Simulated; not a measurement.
# How long does HSE06 take for W17GaS35?

The system is a supercell of composition W17GaS35. A run at the HSE06 level (53 atoms, 1×1×1 shifted k mesh) took 94 s, on one NVIDIA H100 GPU and 2 threads of an AMD EPYC 7R13 (Zen 3), building on an earlier run.

Cell: 53 atoms, edges of 9.381, 9.381 and 12.165 Å, angles of 90°, 90° and 120°, 17.49 Å³ per atom. Single points with forces, run with an electronic-structure code. Settings: a 1×1×1 shifted k mesh; spin-polarised; total moment held. Each one ran with one NVIDIA H100 GPU and 2 threads of an AMD EPYC 7R13 (Zen 3).

| Method | Basis | Gap (eV) | Largest force (eV/Å) | Net moment (μB) | Wall time | Notes |
| --- | --- | --- | --- | --- | --- | --- |
| PBE | PAW (an earlier set), 550 eV | 0.23 | 0.030 | 1.00 | 10 s |  |
| r²SCAN | PAW (an earlier set), 500 eV | 0.44 | 0.346 | 1.00 | 13 s |  |
| HSE06 | PAW (an earlier set), 420 eV | – | 0.577 | – | 94 s | started from an earlier run; also populations, field gradients and analysis of states |

No ratio to PBE is drawn for r²SCAN or HSE06, since the runs differ in settings. At one k point in this cell, the results of HSE06 may be off.

Each time is the wall time of a single run on a shared host, where other jobs can slow it. Other jobs may have used the GPU too. The times of the program are those of a development build of December 2026. With spin, its times can include a search for a lower state. Gaps lie between the cell's highest filled and lowest empty level on the k mesh. The 1×1×1 mesh is coarse, and a denser one would cost more. The results hold for the settings shown, and need not be converged.
